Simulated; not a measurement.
# The cost of calculations on C4H6Cd

C4H6Cd has 11 atoms, and is taken here with a charge of +1 and with spin multiplicity 2. A run at the PBE0-D4/def2-TZVP level (200 basis functions) took 8.0 s, on 4 threads of an Arm Neoverse V1, building on an earlier run.

Neighbour distances: Cd–C 2.10 Å, C–C 1.34 Å, C–H 1.10 Å. Single points, run with an electronic-structure code. Settings: def2-TZVP (200 functions); unrestricted; no search from other starts; core potential; started from an earlier run. Hardware for each run: 4 threads of an Arm Neoverse V1.
- PBE-D4: 3.7 s; energy −323.25105 hartree
- r²SCAN-D4: 8.5 s; energy −323.41257 hartree
- PBE0-D4: 8.0 s; energy −323.24663 hartree

No ratio to PBE-D4 is drawn for r²SCAN-D4 or PBE0-D4, because of a start from an earlier run.

The PBE0-D4 run was launched with `dft run in.yaml --threads 4 --pin off --events-out ev --progress --plain --max-ram 3916MiB`.

Times are wall-clock times, each measured once on a host shared with other jobs, which makes it rough. The program was a development build of December 2026, and later builds may differ in speed. The results hold for the settings shown, and need not be converged.
